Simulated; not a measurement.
# What r²SCAN and CCSD(T) cost for C6H4FNO

C6H4FNO (SMILES O=Cc1cccnc1F) has 13 atoms, and is taken here as neutral and with spin multiplicity 1. A run at the CCSD(T)/def2-SVP level (146 basis functions) finished in 2.2 min, on 2 threads of an Intel Xeon at 2.5 GHz (Skylake/Cascade Lake).

Neighbour distances include: C–F 1.33 Å, C–O 1.21 Å, C–N 1.31 to 1.34 Å, C–C 1.39 to 1.48 Å. Single points, run with an electronic-structure code. Each one ran with 2 threads of an Intel Xeon at 2.5 GHz (Skylake/Cascade Lake).

| Method | Basis | Energy (hartree) | Correlation energy (hartree) | Wall time | Notes |
| --- | --- | --- | --- | --- | --- |
| MP2 | def2-TZVPP (335 functions) | −460.04842 | −1.59099 | 49 s | 9 frozen orbitals |
| CCSD(T) | def2-SVP (146 functions) | −459.29463 | −1.36814 | 2.2 min | 9 frozen orbitals |

No cost ratio is given, since the runs differ in settings.

Another geometry was used too. Neighbour distances include: C–F 1.34 Å, C–O 1.20 Å, C–N 1.31 to 1.32 Å, C–C 1.38 to 1.47 Å. Single point, computed with an electronic-structure code. Settings: def2-SVP (146 functions); no search from other starts. r²SCAN-D4 took 6.0 s on 2 threads of an Intel Xeon at 2.5 GHz (Skylake/Cascade Lake). Result: energy −460.27129 hartree, HOMO–LUMO gap 3.26 eV.

The CCSD(T)/def2-SVP run was launched with `dft run input.yaml --threads 2 --pin off --max-ram 5220MiB --events-out events.jsonl --progress --plain --runs-dir runs`.

Each time is the wall time of a single run on a shared host, where other jobs can slow it. The times of the program are those of a development build of December 2026. Unless noted, its times include a search for a lower state from other starts. Results belong to these settings; their convergence is not shown here.
